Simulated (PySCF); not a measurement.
# Timings for CH7GeNSe: PBE, B3LYP and more

CH7GeNSe (SMILES C[Se][GeH2][NH2]) has 11 atoms, and is taken here as neutral and with spin multiplicity 1. An NMR calculation at the B3LYP/pcSseg-2 level (296 basis functions) finished in 72 s in PySCF, on 1 thread of an Arm Neoverse N1. Every run below took under five minutes.

Neighbour distances include: Ge–Se 2.35 Å, C–Se 1.96 Å, Ge–N 1.83 Å, Ge–H 1.54 to 1.55 Å. NMR calculations, run with PySCF 2.14.0 (with in-house routines). Settings: pcSseg-2 (296 functions); density fitting. Each one ran with 1 thread of an Arm Neoverse N1.

| Method | Mean C shielding (ppm) | Mean H shielding (ppm) | HOMO–LUMO gap (eV) | Wall time |
| --- | --- | --- | --- | --- |
| B97-D | 166.9 | 28.87 | 4.25 | 85 s |
| PBE | 169.3 | 28.68 | 4.19 | 90 s |
| B3LYP | 169.2 | 28.98 | 5.64 | 72 s |
| PBE0 | 175.2 | 28.88 | 6.11 | 75 s |
| ωB97X-D | 176.7 | 29.08 | 9.61 | 99 s |

With matching settings and hardware, PBE0 took about 0.83 times as long as PBE. A ratio under one can come from fewer iterations or a quieter host.

Times are wall-clock times, each measured once on a host shared with other jobs, which makes it rough. Results belong to these settings; their convergence is not shown here.
